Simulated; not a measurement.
# Timings for SiPNH3: HF and r²SCAN

SiPNH3 (SMILES [SiH2]N=P) has 6 atoms, and is taken here as neutral and with spin multiplicity 2. A run at the r²SCAN-D4/def2-SVP level (65 basis functions) took 11 s, on 1 thread of an Intel Xeon at 2.5 GHz (Skylake/Cascade Lake). Every run below took under a minute.

Neighbour distances: P–N 1.64 Å, Si–N 1.63 Å, P–H 1.42 Å, Si–H 1.45 to 1.46 Å. Single points, computed with an electronic-structure code. Settings: unrestricted. Each one ran with 1 thread of an Intel Xeon at 2.5 GHz (Skylake/Cascade Lake).
- r²SCAN-D4 (def2-SVP, 65 functions; no search from other starts): 11 s; energy −687.00918 hartree
- HF (STO-3G, 26 functions): 4.5 s; energy −677.91330 hartree

No cost ratio is given, since the runs differ in settings. ⟨S²⟩ of the unrestricted determinant reaches 1.20, against 0.75 for a pure spin state. A busy host probably lengthened the runs of r²SCAN-D4/def2-SVP and HF/STO-3G.

The r²SCAN-D4/def2-SVP run was launched with `dft run input.yaml --threads 1 --pin off --max-ram 2610MiB --events-out events.jsonl --progress --plain --runs-dir runs`.

Times are wall-clock times, each measured once on a shared host, where other jobs can slow it. The program was a development build of December 2026, and later builds may differ in speed. Unless noted, its times include a search for a lower state from other starts. Results belong to these settings; their convergence is not shown here.
